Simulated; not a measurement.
# CH6BClGeO at 8 levels of theory: results, times and hardware

CH6BClGeO (SMILES O[B]([GeH3])CCl) has 11 atoms, and is taken here as neutral and with spin multiplicity 1. A run at the CCSD(T)/def2-TZVPP level (267 basis functions) finished in 4.5 min, on 4 threads of an Arm Neoverse V2.

Neighbour distances include: B–Ge 2.08 Å, C–Cl 1.80 Å, B–O 1.35 Å, B–C 1.58 Å. Single points, run with an electronic-structure code. Hardware for each run: 4 threads of an Arm Neoverse V2.

| Method | Basis | Energy (hartree) | Correlation energy (hartree) | HOMO–LUMO gap (eV) | Dipole (D) | Wall time | Notes |
| --- | --- | --- | --- | --- | --- | --- | --- |
| PBE-D4 | def2-TZVPP (267 functions) | −2678.42943 | – | 4.52 | 1.80 | 2.7 s | also forces |
| r²SCAN-D4 | def2-TZVPP (267 functions) | −2678.98997 | – | 5.04 | 1.90 | 5.5 s | also forces |
| B3LYP-D4 | def2-TZVPP (267 functions) | −2679.19232 | – | 6.35 | 1.86 | 6.0 s | also forces |
| PBE0-D4 | def2-TZVPP (267 functions) | −2678.53475 | – | 6.75 | – | 3.8 s |  |
| ωB97X-V | def2-TZVPP (267 functions) | −2678.80752 | – | 11.30 | – | 8.5 s |  |
| B2PLYP | def2-TZVPP (267 functions) | −2678.49285 | – | – | – | 6.5 s | 17 frozen orbitals |
| MP2 | def2-QZVPP (510 functions) | −2677.23273 | −1.28432 | – | – | 29 s | 17 frozen orbitals |
| CCSD(T) | def2-TZVPP (267 functions) | −2676.93701 | −1.04971 | – | – | 4.5 min | 17 frozen orbitals |

At the same numerical settings on the same kind of machine, r²SCAN-D4/def2-TZVPP took about 2.0 times as long as PBE-D4/def2-TZVPP, and B3LYP-D4/def2-TZVPP about 2.2 times. No ratio to PBE-D4/def2-TZVPP is drawn for the other higher levels, since the runs differ in settings.

The CCSD(T)/def2-TZVPP run was launched with `dft run in.yaml --threads 4 --pin off --events-out ev --progress --plain --max-ram 10444MiB`.

Each time is the wall time of a single run on a shared host, where other jobs can slow it. The times of the program are those of a development build of December 2026. Unless noted, its times include a search for a lower state from other starts. The results hold for the settings shown, and need not be converged.
